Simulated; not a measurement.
# Ga16P15N at 2 levels of theory: results, times and hardware

The system is a periodic cell of composition Ga16P15N. A run at the r²SCAN level (64 atoms, 1×1×1 shifted k mesh) finished in 6.2 s, on one NVIDIA GB300 GPU and 8 threads of an Arm Neoverse V2. Every run below took under a minute.

Cell: 64 atoms, edges of 10.757 Å, angles of 90°, 19.45 Å³ per atom. Single point with forces, populations and analysis of states, run with an electronic-structure code. Settings: plane waves to 500 eV with PAW; a 1×1×1 shifted k mesh; no spin polarisation; symmetry off. r²SCAN took 6.2 s on one NVIDIA GB300 GPU and 8 threads of an Arm Neoverse V2. Result: gap 1.98 eV, largest force 0.042 eV/Å.

Starting cell: 64 atoms, space group P1, edges of 10.764 Å, angles of 90°, 19.49 Å³ per atom. Relaxation of the atoms and part of the cell, computed with an electronic-structure code. Further output: populations. Settings: plane waves to 420 eV with PAW; a 1×1×1 shifted k mesh; no spin polarisation; symmetry off. PBEsol took 10 s on one NVIDIA GB300 GPU and 8 threads of an Arm Neoverse V2. Result: relaxed volume 19.45 Å³/atom, gap 1.59 eV.

The r²SCAN run was launched with `dft run in.yaml --threads 8 --pin off --max-ram 118750MiB --runs-dir r --events-out ev --progress --plain --backend cuda --devices 0,`.

Each time is the wall time of a single run on a host shared with other jobs, which makes it rough. Other jobs may have used the GPU too. The program was a development build of December 2026, and later builds may differ in speed. Gaps are read on the k mesh, which can miss the band edges. The results hold for the settings shown, and need not be converged.
